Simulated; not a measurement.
How long does r²SCAN take for Mg3Co?

The system is a crystal of composition Mg3Co. A relaxation of cell and atoms at the r²SCAN level (4 atoms, 16×10×10 k mesh) finished in 5.3 min, on 4 threads of an Intel Xeon 6975P-C (Granite Rapids).

Starting cell: 4 atoms, space group Pmm2, edges of 3.045, 4.602 and 5.031 Å, angles of 90°, 17.63 Å³ per atom. Relaxations of cell and atoms, computed with an electronic-structure code. Further output: populations. Settings: a 16×10×10 k mesh; spin-polarised.

Method  Basis        Relaxed volume (Å³/atom)  Gap (eV)  Net moment (μB)  Wall time  Hardware
PBE     PAW, 420 eV  17.89                     none      1.23             10 min     1 thread, Intel Xeon 6975P-C (Granite Rapids)
r²SCAN  PAW, 500 eV  18.50                     none      1.60             5.3 min    4 threads, Intel Xeon 6975P-C (Granite Rapids)

No ratio is drawn from the two times, since the runs differ in hardware and settings.

The r²SCAN run was launched with:
    dft run input.yaml --threads 4 --pin off --max-ram 10240MiB --backend cpu --events-out ev --progress --plain --runs-dir out

Times are wall-clock times, each measured once on a host shared with other jobs, which makes it rough. The program was a development build of December 2026, and later builds may differ in speed. With spin, its times can include a search for a lower state. Some runs may not have reached the lowest state. Results belong to these settings; their convergence is not shown here.
